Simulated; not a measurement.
# The cost of calculations on C7H8S

C7H8S (SMILES CSc1ccccc1) has 16 atoms, and is taken here as neutral and with spin multiplicity 3, which need not be its ground state. A run at the CCSD(T)/6-31G level (92 basis functions) took 38 s, on 4 threads of an Arm Neoverse V1.

Neighbour distances: C–S 1.75 to 1.79 Å, C–C 1.38 to 1.40 Å, C–H 1.08 to 1.09 Å. Single points, run with an electronic-structure code. Settings: 6-31G (92 functions); unrestricted. Each one ran with 4 threads of an Arm Neoverse V1.
- MP2 (12 frozen orbitals): 6.9 s; energy −667.57905 hartree, correlation energy −0.59485 hartree
- CCSD (12 frozen orbitals): 27 s; energy −667.67514 hartree, correlation energy −0.69093 hartree
- CCSD(T) (12 frozen orbitals): 38 s; energy −667.69850 hartree, correlation energy −0.71430 hartree

No ratio to MP2 is drawn for CCSD or CCSD(T), because of different settings or searches for a lower state. ⟨S²⟩ of the unrestricted determinant reaches 2.35, against 2.00 for a pure spin state. MP2 gives 83 % of the correlation energy of CCSD(T).

The CCSD(T) run was launched with `dft run run.yaml --threads 4 --pin off --max-ram 12180MiB --events-out events.jsonl --progress --plain --runs-dir runs`.

Each time is the wall time of a single run on a host shared with other jobs, which makes it rough. The program was a development build of December 2026, and later builds may differ in speed. Unless noted, its times include a search for a lower state from other starts. Results belong to these settings; their convergence is not shown here.
